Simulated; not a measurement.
# C3H13N3Si at 10 levels of theory: results, times and hardware

C3H13N3Si has 20 atoms, and is taken here as neutral and with spin multiplicity 1. A run at the CCSD(T)/def2-SVP level (167 basis functions) finished in 46 s, on 4 threads of an Intel Xeon at 2.7 GHz, building on an earlier run. Every run below took under a minute.

Neighbour distances include: Si–N 1.73 Å, C–N 1.45 Å, Si–H 1.50 Å, N–H 1.02 Å. Single points, computed with an electronic-structure code. Settings: no search from other starts. Hardware for each run: 4 threads of an Intel Xeon at 2.7 GHz.

| Method | Basis | Energy (hartree) | Correlation energy (hartree) | HOMO–LUMO gap (eV) | Dipole (D) | Wall time | Notes |
| --- | --- | --- | --- | --- | --- | --- | --- |
| PBE-D4 | def2-TZVP (301 functions) | −575.56971 | – | 5.15 | – | 4.5 s | started from an earlier run |
| revPBE-D4 | def2-TZVP (301 functions) | −575.97286 | – | 5.18 | – | 4.3 s | started from an earlier run |
| r²SCAN-D4 | def2-TZVP (301 functions) | −575.88850 | – | 6.08 | 1.20 | 7.5 s | started from an earlier run; also forces |
| HF | 6-31G (93 functions) | −573.31772 | – | 14.89 | – | 1.2 s |  |
| HSE06-D4 | def2-TZVP (301 functions) | −575.60784 | – | 6.55 | – | 7.5 s | started from an earlier run |
| PBE0-D4 | def2-TZVP (301 functions) | −575.63165 | – | 7.32 | – | 6.0 s | started from an earlier run |
| ωB97M-V | def2-TZVP (301 functions) | −575.92056 | – | 11.03 | – | 14 s | started from an earlier run |
| MP2 | def2-TZVP (301 functions) | −574.89646 | −1.25292 | – | – | 8.0 s | 11 frozen orbitals; started from an earlier run |
| RPA@PBE | def2-TZVP (301 functions) | −575.63191 | −2.06460 | – | – | 12 s | 11 frozen orbitals; started from an earlier run |
| CCSD(T) | def2-SVP (167 functions) | −574.36955 | −1.15302 | – | – | 46 s | 11 frozen orbitals; started from an earlier run |

No ratio to PBE-D4/def2-TZVP is drawn for the higher levels, because of different settings or a start from an earlier run.

The CCSD(T)/def2-SVP run was launched with `dft run in.yaml --threads 4 --pin off --events-out ev --progress --plain --max-ram 4787MiB`.

Each time is the wall time of a single run on a host shared with other jobs, which makes it rough. The times of the program are those of a development build of December 2026. Results belong to these settings; their convergence is not shown here.
